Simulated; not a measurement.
# C2H9Al: results and run times by method

C2H9Al has 12 atoms, and is taken here as neutral and with spin multiplicity 1. A geometry optimisation at the PBE0/6-31G* level (67 basis functions) finished in 27 s, on 1 thread of an Arm Neoverse V1.

Neighbour distances at the start include: Al–C 1.97 Å, C–C 1.54 Å, Al–H 1.60 Å, C–H 1.10 Å. No bond of normal length joins C2H7Al and H2, which come within 2.18 Å. Geometry optimisation, run with an electronic-structure code. Settings: 6-31G* (67 functions). PBE0 took 27 s on 1 thread of an Arm Neoverse V1. Result: energy −323.75825 hartree, dipole 1.15 D.

Neighbour distances at the start include: Al–C 1.97 Å, C–C 1.54 Å, Al–H 1.59 Å, C–H 1.10 to 1.11 Å. No bond of normal length joins C2H7Al and H2, which come within 2.23 Å. Geometry optimisation, run with an electronic-structure code. Settings: def2-SVP (91 functions). r²SCAN-D4 took 13 s on 2 threads of an Intel Xeon 6975P-C (Granite Rapids). Result: energy −323.78201 hartree, dipole 1.47 D.

The PBE0/6-31G* run was launched with `dft run input.yaml --threads 1 --pin off --max-ram 2048MiB --backend cpu --events-out ev --progress --plain --runs-dir out`.

Times are wall-clock times, each measured once on a host shared with other jobs, which makes it rough. The program was a development build of December 2026, and later builds may differ in speed. Unless noted, its times include a search for a lower state from other starts. Results belong to these settings; their convergence is not shown here.
